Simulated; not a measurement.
What LDA and CCSD(T) cost for CH5FOSSi

CH5FOSSi (SMILES OC(F)S[SiH3]) has 10 atoms, and is taken here as neutral and with spin multiplicity 1. A run at the CCSD(T)/def2-TZVPP level (247 basis functions) finished in 3.1 min, on 4 threads of an Arm Neoverse V1. Every run below took under five minutes.

Neighbour distances include: Si–S 2.14 Å, C–S 1.83 Å, C–F 1.37 Å, C–O 1.36 Å. Single points, run with an electronic-structure code. Each run used 4 threads of an Arm Neoverse V1.

Method     Basis                       Energy (hartree)  Correlation energy (hartree)  HOMO–LUMO gap (eV)  Dipole (D)  Wall time  Notes
LDA        def2-TZVPP (247 functions)  −899.91802        –                             5.15                –           2.3 s
revPBE-D4  def2-TZVPP (247 functions)  −903.81645        –                             5.31                –           3.0 s
B97M-V     def2-TZVPP (247 functions)  −903.76024        –                             5.87                –           10 s
r²SCAN-D4  def2-TZVPP (247 functions)  −903.84412        –                             5.82                1.52        6.0 s      also forces
HSE06-D4   def2-TZVPP (247 functions)  −903.49563        –                             6.66                –           4.7 s
PBE0-D4    def2-TZVPP (247 functions)  −903.51968        –                             7.43                –           4.6 s
ωB97X-V    def2-TZVPP (247 functions)  −903.82096        –                             11.89               –           10 s
PBE-QIDH   def2-TZVPP (247 functions)  −903.31407        –                             –                   –           8.0 s      13 frozen orbitals
MP2        def2-QZVPP (461 functions)  −902.74267        −1.03889                      –                   –           36 s       13 frozen orbitals
RPA@PBE    def2-TZVPP (247 functions)  −903.15901        −1.55584                      –                   –           7.5 s      13 frozen orbitals
CCSD(T)    def2-TZVPP (247 functions)  −902.71302        −1.03907                      –                   –           3.1 min    13 frozen orbitals

On like hardware and at like settings, PBE-QIDH/def2-TZVPP took about 0.80 times as long as B97M-V/def2-TZVPP, RPA@PBE/def2-TZVPP about 0.75 times and CCSD(T)/def2-TZVPP about 19 times. A ratio under one can come from fewer iterations or a quieter host. No ratio to B97M-V/def2-TZVPP is drawn for MP2/def2-QZVPP, since the runs differ in settings.

Each time is the wall time of a single run on a shared host, where other jobs can slow it. The times of the program are those of a development build of December 2026. Unless noted, its times include a search for a lower state from other starts. The results hold for the settings shown, and need not be converged.
